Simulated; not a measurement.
# Sn3Si3H12 at 3 levels of theory: results, times and hardware

Sn3Si3H12 has 18 atoms, and is taken here with a charge of −1 and with spin multiplicity 2. A run at the B2PLYP/def2-SVP level (192 basis functions) finished in 20 s, on 4 threads of an Arm Neoverse V2, building on an earlier run. Every run below took under a minute.

Neighbour distances: Sn–Si 2.58 Å, Sn–H 1.72 Å, Si–H 1.50 Å. Single points, computed with an electronic-structure code. Settings: def2-SVP (192 functions); unrestricted; no search from other starts; core potential. Each run used 4 threads of an Arm Neoverse V2.
- PBE-D4 (started from an earlier run): 7.5 s; energy −1517.83417 hartree
- PBE0-D4: 19 s; energy −1517.96302 hartree
- B2PLYP (27 frozen orbitals; started from an earlier run): 20 s; energy −1517.03315 hartree

No ratio to PBE-D4 is drawn for PBE0-D4 or B2PLYP, because of different settings or a start from an earlier run. The highest filled level lies above zero in at least one run, where the extra charge is then held only by the finite basis.

The B2PLYP run was launched with `dft run in.yaml --threads 4 --pin off --events-out ev --progress --plain --max-ram 4787MiB`.

Each time is the wall time of a single run on a host shared with other jobs, which makes it rough. The times of the program are those of a development build of December 2026. Results belong to these settings; their convergence is not shown here.
